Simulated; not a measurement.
# As7 at 2 levels of theory: results, times and hardware

As7 has 7 atoms, and is taken here with a charge of −3 and with spin multiplicity 3, which need not be its ground state. A run at the r²SCAN-D4/def2-SVP level (224 basis functions) took 1.7 min, on 4 threads of an Intel Xeon at 2.7 GHz, building on an earlier run. Every run below took under five minutes.

Neighbour distances: As–As 2.36 to 2.58 Å. Single points, computed with an electronic-structure code. Settings: def2-SVP (224 functions); unrestricted; no search from other starts. Each one ran with 4 threads of an Intel Xeon at 2.7 GHz.

| Method | Energy (hartree) | Wall time | Notes |
| --- | --- | --- | --- |
| PBE-D4 | −15646.76204 | 32 s |  |
| r²SCAN-D4 | −15649.05600 | 1.7 min | started from an earlier run |

No cost ratio is given, since the runs differ in settings. The highest filled level lies above zero in at least one run, where the extra charge is then held only by the finite basis.

The r²SCAN-D4 run was launched with `dft run in.yaml --threads 4 --pin off --events-out ev --progress --plain --max-ram 4787MiB`.

Each time is the wall time of a single run on a shared host, where other jobs can slow it. The program was a development build of December 2026, and later builds may differ in speed. The results hold for the settings shown, and need not be converged.
